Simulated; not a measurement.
# How long does CCSD(T) take for C5H5N3?

C5H5N3 (SMILES C#Cc1n[nH]cc1N) has 13 atoms, and is taken here as neutral and with spin multiplicity 1. A run at the CCSD(T)/def2-SVP level (137 basis functions) took 53 s, on 2 threads of an Arm Neoverse V2. Every run below took under a minute.

Neighbour distances include: N–N 1.31 Å, C–N 1.34 to 1.38 Å, C–C 1.21 to 1.43 Å, N–H 1.01 Å. Single points, run with an electronic-structure code. Hardware for each run: 2 threads of an Arm Neoverse V2.

| Method | Basis | Energy (hartree) | Correlation energy (hartree) | Wall time | Notes |
| --- | --- | --- | --- | --- | --- |
| MP2 | def2-TZVPP (318 functions) | −357.01567 | −1.38759 | 16 s | 8 frozen orbitals |
| CCSD(T) | def2-SVP (137 functions) | −356.44174 | −1.21648 | 53 s | 8 frozen orbitals |

No cost ratio is given, since the runs differ in settings.

Another geometry was used too. Neighbour distances include: N–N 1.32 Å, C–N 1.33 to 1.38 Å, C–C 1.20 to 1.42 Å, N–H 1.01 Å. Single point, computed with an electronic-structure code. Settings: def2-SVP (137 functions); no search from other starts. r²SCAN-D4 took 3.0 s on 2 threads of an Arm Neoverse V2. Result: energy −357.23861 hartree, HOMO–LUMO gap 4.08 eV.

The CCSD(T)/def2-SVP run was launched with `dft run input.yaml --threads 2 --pin off --max-ram 5220MiB --events-out events.jsonl --progress --plain --runs-dir runs`.

Times are wall-clock times, each measured once on a shared host, where other jobs can slow it. The times of the program are those of a development build of December 2026. Unless noted, its times include a search for a lower state from other starts. Results belong to these settings; their convergence is not shown here.
